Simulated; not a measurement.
# AlH2O2: results and run times by method

AlH2O2 has 5 atoms, and is taken here with a charge of −1 and with spin multiplicity 1. A run at the CCSD(T)/def2-TZVPPD level (162 basis functions) took 31 s, on 2 threads of an Intel Xeon at 2.5 GHz. Every run below took under a minute.

Neighbour distances: Al–O 1.64 Å, O–H 0.96 to 1.02 Å. No bond of normal length joins AlO and H2O, which come within 1.55 Å. Single points, run with an electronic-structure code. Settings: def2-TZVPPD (162 functions). Each run used 2 threads of an Intel Xeon at 2.5 GHz.

| Method | Energy (hartree) | Correlation energy (hartree) | HOMO–LUMO gap (eV) | Wall time | Notes |
| --- | --- | --- | --- | --- | --- |
| PBE-D4 | −393.95524 | – | – | 2.0 s |  |
| r²SCAN-D4 | −394.13703 | – | – | 4.4 s |  |
| B3LYP-D4 | −394.27464 | – | – | 3.6 s |  |
| PBE0-D4 | −393.96283 | – | 4.80 | 3.0 s |  |
| ωB97M-V | −394.18039 | – | – | 7.5 s |  |
| CCSD(T) | −393.55525 | −0.62748 | – | 31 s | 7 frozen orbitals |

On like hardware and at like settings, r²SCAN-D4 took about 2.3 times as long as PBE-D4, ωB97M-V about 3.8 times and CCSD(T) about 16 times.

The CCSD(T) run was launched with `dft run in.yaml --threads 2 --pin off --events-out ev --progress --plain --max-ram 4352MiB`.

Each time is the wall time of a single run on a host shared with other jobs, which makes it rough. The times of the program are those of a development build of December 2026. Unless noted, its times include a search for a lower state from other starts. The results hold for the settings shown, and need not be converged.
